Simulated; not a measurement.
# Ta5N at 2 levels of theory: results, times and hardware

The system is a crystal of composition Ta5N. A run at the r²SCAN level (6 atoms, 14×14×14 k mesh) needed 65 s, on 1 thread of an Intel Xeon Platinum 8488C (Sapphire Rapids). Every run below took under five minutes.

Cell: 6 atoms, space group I4/mmm, edges of 9.380 Å, angles of 160°, 160° and 28.4°, 16.02 Å³ per atom. Single points with forces and stress, run with an electronic-structure code. Settings: a 14×14×14 k mesh; no spin polarisation. Each run used 1 thread of an Intel Xeon Platinum 8488C (Sapphire Rapids).
- PBE (plane waves to 420 eV with PAW; also bands on a path, DOS, Bader charges, populations and fields on a grid): 3.0 min; no gap, pressure 0.0 GPa, largest force 0.004 eV/Å
- r²SCAN (plane waves to 500 eV with PAW): 65 s; no gap, pressure −3.1 GPa, largest force 0.141 eV/Å

No ratio is drawn from the two times, since the runs differ in settings.

The r²SCAN run was launched with `dft run input.yaml --threads 1 --pin off --max-ram 2560MiB --backend cpu --events-out ev --progress --plain --runs-dir out`.

Each time is the wall time of a single run on a host shared with other jobs, which makes it rough. The program was a development build of December 2026, and later builds may differ in speed. The results hold for the settings shown, and need not be converged.
